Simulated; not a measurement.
# What PBE and CCSD(T) cost for GeSiNH5Cl4

GeSiNH5Cl4 has 12 atoms, and is taken here as neutral and with spin multiplicity 1. A run at the CCSD(T)/def2-TZVPP level needed 12 s, on one NVIDIA H100 GPU and 2 threads of an AMD EPYC 7R13 (Zen 3). Every run below took under a minute.

Neighbour distances include: Ge–Cl 2.12 to 2.17 Å, Ge–N 1.91 Å, Si–N 1.81 Å, Cl–H 1.60 Å. The geometry comes from a search for a transition state. Single points, run with an electronic-structure code. Settings: def2-TZVPP.

| Method | Energy (hartree) | Dipole (D) | Wall time | Hardware | Notes |
| --- | --- | --- | --- | --- | --- |
| LDA | −4254.58077 | 4.57 | 1.7 s | 8 threads, Intel Xeon Platinum 8488C (Sapphire Rapids) | also forces |
| PBE-D4 | −4264.03658 | 4.53 | 2.2 s | 8 threads, Intel Xeon Platinum 8488C (Sapphire Rapids) | also forces |
| B97M-V | −4264.35927 | 4.58 | 5.9 s | 8 threads, Intel Xeon Platinum 8488C (Sapphire Rapids) | also forces |
| r²SCAN-D4 | −4265.12969 | 4.68 | 3.5 s | 8 threads, Intel Xeon Platinum 8488C (Sapphire Rapids) | also forces |
| B3LYP-D4 | −4265.45675 | 4.74 | 5.6 s | 8 threads, Intel Xeon Platinum 8488C (Sapphire Rapids) | also forces |
| PBE0-D4 | −4264.26868 | 4.75 | 5.7 s | 8 threads, Intel Xeon Platinum 8488C (Sapphire Rapids) | also forces |
| ωB97M-V | −4265.05635 | 4.78 | 9.8 s | 8 threads, Intel Xeon Platinum 8488C (Sapphire Rapids) | also forces |
| B2PLYP | −4264.25199 | – | 5.8 s | 8 threads, Intel Xeon Platinum 8488C (Sapphire Rapids) |  |
| MP2 | −4261.26916 | – | 5.2 s | 8 threads, Intel Xeon Platinum 8488C (Sapphire Rapids) |  |
| CCSD(T) | −4261.40699 | – | 12 s | 1 × NVIDIA H100 + 2 threads, AMD EPYC 7R13 (Zen 3) |  |

At the same numerical settings on the same kind of machine, r²SCAN-D4 took about 1.6 times as long as PBE-D4, and ωB97M-V about 4.6 times. No ratio to PBE-D4 is drawn for B2PLYP, MP2 or CCSD(T), since the runs differ in hardware or settings.

The MP2 run was launched with `dft run input.yaml --threads 8 --pin off --max-ram 18432MiB --backend cpu --events-out ev --progress --plain --runs-dir out`.

Each time is the wall time of a single run on a host shared with other jobs, which makes it rough. Other jobs may have used the GPU too. The program was a development build of December 2026, and later builds may differ in speed. Unless noted, its times include a search for a lower state from other starts. Results belong to these settings; their convergence is not shown here.
